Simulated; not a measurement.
# The cost of calculations on In2NH4O

In2NH4O has 8 atoms, and is taken here as neutral and with spin multiplicity 2. A run at the r²SCAN-D4/def2-SVP level (100 basis functions) took 3.6 s, on 2 threads of an Intel Xeon Platinum 8488C (Sapphire Rapids). Every run below took under a minute.

Neighbour distances: In–O 2.55 Å, In–N 2.24 to 2.30 Å, O–H 0.97 Å, N–H 1.02 Å. No bond of normal length joins In2NH3O and H, which come within 1.88 Å. Single points, computed with an electronic-structure code. Settings: unrestricted. Each run used 2 threads of an Intel Xeon Platinum 8488C (Sapphire Rapids).

| Method | Basis | Energy (hartree) | Wall time | Notes |
| --- | --- | --- | --- | --- |
| r²SCAN-D4 | def2-SVP (100 functions) | −512.58045 | 3.6 s | no search from other starts; core potential |
| HF | STO-3G (68 functions) | −11495.47780 | 24 s |  |

No ratio is drawn from the two times, since the runs differ in settings. ⟨S²⟩ of the unrestricted determinant reaches 1.15, against 0.75 for a pure spin state.

The r²SCAN-D4/def2-SVP run was launched with `dft run input.yaml --threads 2 --pin off --max-ram 4350MiB --events-out events.jsonl --progress --plain --runs-dir runs`.

Each time is the wall time of a single run on a host shared with other jobs, which makes it rough. The times of the program are those of a development build of December 2026. Unless noted, its times include a search for a lower state from other starts. Results belong to these settings; their convergence is not shown here.
